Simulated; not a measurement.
# Ga2H4O5 at 6 levels of theory: results, times and hardware

Ga2H4O5 has 11 atoms, and is taken here as neutral and with spin multiplicity 1. A run at the CCSD(T)/def2-SVP level (154 basis functions) took 61 s, on 4 threads of an Arm Neoverse V2, building on an earlier run. Every run below took under five minutes.

Neighbour distances include: Ga–Ga 2.88 Å, Ga–O 1.76 to 2.05 Å, O–O 1.52 Å, Ga–H 1.54 Å. Single points, run with an electronic-structure code. Settings: no search from other starts; started from an earlier run. Each run used 4 threads of an Arm Neoverse V2.

| Method | Basis | Energy (hartree) | Correlation energy (hartree) | HOMO–LUMO gap (eV) | Dipole (D) | Wall time | Notes |
| --- | --- | --- | --- | --- | --- | --- | --- |
| PBE-D4 | def2-TZVP (275 functions) | −4227.50828 | – | 3.68 | 2.91 | 4.2 s | also forces |
| revPBE-D4 | def2-TZVP (275 functions) | −4228.08678 | – | 3.73 | – | 3.4 s |  |
| B97M-V | def2-TZVP (275 functions) | −4227.61376 | – | 4.32 | – | 13 s |  |
| r²SCAN-D4 | def2-TZVP (275 functions) | −4228.27828 | – | 4.36 | – | 7.0 s |  |
| PBE0-D4 | def2-TZVP (275 functions) | −4227.56766 | – | 6.39 | – | 8.0 s |  |
| CCSD(T) | def2-SVP (154 functions) | −4223.79219 | −1.40902 | – | – | 61 s | 23 frozen orbitals |

No ratio to PBE-D4/def2-TZVP is drawn for the higher levels, since the runs differ in settings.

The CCSD(T)/def2-SVP run was launched with `dft run in.yaml --threads 4 --pin off --events-out ev --progress --plain --max-ram 4787MiB`.

Times are wall-clock times, each measured once on a shared host, where other jobs can slow it. The times of the program are those of a development build of December 2026. The results hold for the settings shown, and need not be converged.
